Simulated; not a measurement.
# The cost of calculations on ZnH4SO2

ZnH4SO2 has 8 atoms, and is taken here as neutral and with spin multiplicity 1. A run at the CCSD(T)/def2-TZVPP level (224 basis functions) took 69 s, on 8 threads of an Arm Neoverse V1.

Neighbour distances: Zn–S 2.17 Å, Zn–O 1.82 to 2.21 Å, S–H 1.34 Å, O–H 0.96 to 0.98 Å. The geometry need not be a minimum. Single points, computed with an electronic-structure code. Each run used 8 threads of an Arm Neoverse V1.

| Method | Basis | Energy (hartree) | Correlation energy (hartree) | HOMO–LUMO gap (eV) | Wall time | Notes |
| --- | --- | --- | --- | --- | --- | --- |
| BLYP-D4 | def2-TZVPP (224 functions) | −2330.66594 | – | – | 1.2 s |  |
| PBE-D4 | def2-TZVPP (224 functions) | −2330.00544 | – | – | 1.1 s |  |
| B97M-V | def2-TZVPP (224 functions) | −2330.09381 | – | – | 4.7 s |  |
| r²SCAN-D4 | def2-TZVPP (224 functions) | −2330.48968 | – | – | 2.7 s |  |
| HF | STO-3G (41 functions) | −2300.39885 | – | – | 0.35 s |  |
| B3LYP-D4 | def2-TZVPP (224 functions) | −2330.68082 | – | – | 1.7 s |  |
| PBE0-D4 | def2-TZVPP (224 functions) | −2330.05508 | – | 6.41 | 1.9 s |  |
| ωB97M-V | def2-TZVPP (224 functions) | −2330.43216 | – | – | 4.9 s |  |
| B2PLYP | def2-TZVPP (224 functions) | −2330.09806 | – | – | 2.9 s | 16 frozen orbitals |
| MP2 | def2-QZVPP (404 functions) | −2328.89458 | −1.28891 | – | 9.0 s | 16 frozen orbitals |
| RPA@PBE | def2-TZVPP (224 functions) | −2329.17918 | −1.71303 | – | 2.8 s | 16 frozen orbitals |
| CCSD(T) | def2-TZVPP (224 functions) | −2328.75417 | −1.21029 | – | 69 s | 16 frozen orbitals |

With matching settings and hardware, B2PLYP/def2-TZVPP took about 2.5 times as long as PBE-D4/def2-TZVPP, RPA@PBE/def2-TZVPP about 2.4 times and CCSD(T)/def2-TZVPP about 60 times. No ratio to PBE-D4/def2-TZVPP is drawn for MP2/def2-QZVPP, since the runs differ in settings.

The CCSD(T)/def2-TZVPP run was launched with `dft run in.yaml --threads 8 --pin off --events-out ev --progress --plain --max-ram 19148MiB`.

Times are wall-clock times, each measured once on a shared host, where other jobs can slow it. The times of the program are those of a development build of December 2026. Unless noted, its times include a search for a lower state from other starts. The results hold for the settings shown, and need not be converged.
